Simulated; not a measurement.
# IrP: results and run times by method

The system is a crystal of composition IrP. A run at the r²SCAN level (2 atoms, 12×12×12 k mesh) took 4.5 s, on 2 threads of an Arm Neoverse V2. Every run below took under ten seconds.

Cell: 2 atoms, space group F-43m, edges of 3.714 Å, angles of 60°, 18.11 Å³ per atom. Single points with forces, stress and populations, computed with an electronic-structure code. Settings: a 12×12×12 k mesh; no spin polarisation. Hardware for each run: 2 threads of an Arm Neoverse V2.
- LDA (plane waves to 420 eV with PAW): 2.1 s; no gap, pressure −8.2 GPa
- PBEsol (plane waves to 420 eV with PAW): 2.1 s; no gap, pressure −5.3 GPa
- r²SCAN (plane waves to 500 eV with PAW; also fields on a grid): 4.5 s; no gap, pressure −3.6 GPa

No ratio to LDA is drawn for r²SCAN, since the runs differ in settings.

The r²SCAN run was launched with `dft run input.yaml --threads 2 --pin off --max-ram 2662MiB --backend cpu --events-out ev --progress --plain --runs-dir out`.

Each time is the wall time of a single run on a host shared with other jobs, which makes it rough. The times of the program are those of a development build of December 2026. The results hold for the settings shown, and need not be converged.
